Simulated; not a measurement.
# Si2NH5F at 2 levels of theory: results, times and hardware

Si2NH5F has 9 atoms, and is taken here with a charge of +1 and with spin multiplicity 1. A geometry optimisation at the B3LYP-D4/def2-SVP level (89 basis functions) needed 11 s, on 2 threads of an AMD EPYC 9R45 (Zen 5). Every run below took under a minute.

Neighbour distances at the start include: Si–Si 2.30 Å, Si–F 1.63 Å, Si–N 2.07 Å, Si–H 1.47 to 1.48 Å. Geometry optimisations, run with an electronic-structure code. Settings: def2-SVP (89 functions).

| Method | Energy (hartree) | Wall time | Hardware |
| --- | --- | --- | --- |
| B3LYP-D4 | −736.09094 | 11 s | 2 threads, AMD EPYC 9R45 (Zen 5) |
| PBE0 | −735.63460 | 26 s | 2 threads, Arm Neoverse V2 |

No ratio is drawn from the two times, since the runs differ in hardware.

The B3LYP-D4 run was launched with `dft run input.yaml --threads 2 --pin off --max-ram 3072MiB --backend cpu --events-out ev --progress --plain --runs-dir out`.

Each time is the wall time of a single run on a shared host, where other jobs can slow it. The times of the program are those of a development build of December 2026. Unless noted, its times include a search for a lower state from other starts. The results hold for the settings shown, and need not be converged.
